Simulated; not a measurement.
# Sc3Al11 at 2 levels of theory: results, times and hardware

The system is a slab of composition Sc3Al11. A run at the r²SCAN level (14 atoms, 9×9×1 k mesh) needed 87 s, on 1 thread of an Intel Xeon at 2.7 GHz. Every run below took under ten minutes.

Cell: 14 atoms, edges of 4.086, 4.086 and 27.257 Å, angles of 90°. Single points with forces and stress, run with an electronic-structure code. Settings: a 9×9×1 k mesh; no spin polarisation. Each one ran with 1 thread of an Intel Xeon at 2.7 GHz.

| Method | Basis | Gap (eV) | Largest force (eV/Å) | Wall time | Notes |
| --- | --- | --- | --- | --- | --- |
| PBEsol | PAW, 420 eV | none | 0.288 | 47 s | also fields on a grid |
| r²SCAN | PAW, 500 eV | none | 0.280 | 87 s |  |

No ratio is drawn from the two times, since the runs differ in settings.

The starting cell is the same as above. Relaxation of the atoms, run with an electronic-structure code. Further output: fields on a grid. Settings: plane waves to 500 eV with PAW; a 9×9×1 k mesh; no spin polarisation. r²SCAN took 8.8 min on 1 thread of an Intel Xeon at 2.7 GHz. Result: no gap.

The r²SCAN (single point) run was launched with `dft run input.yaml --threads 1 --pin off --max-ram 2560MiB --backend cpu --events-out ev --progress --plain --runs-dir out`.

Times are wall-clock times, each measured once on a shared host, where other jobs can slow it. The times of the program are those of a development build of December 2026. The results hold for the settings shown, and need not be converged.
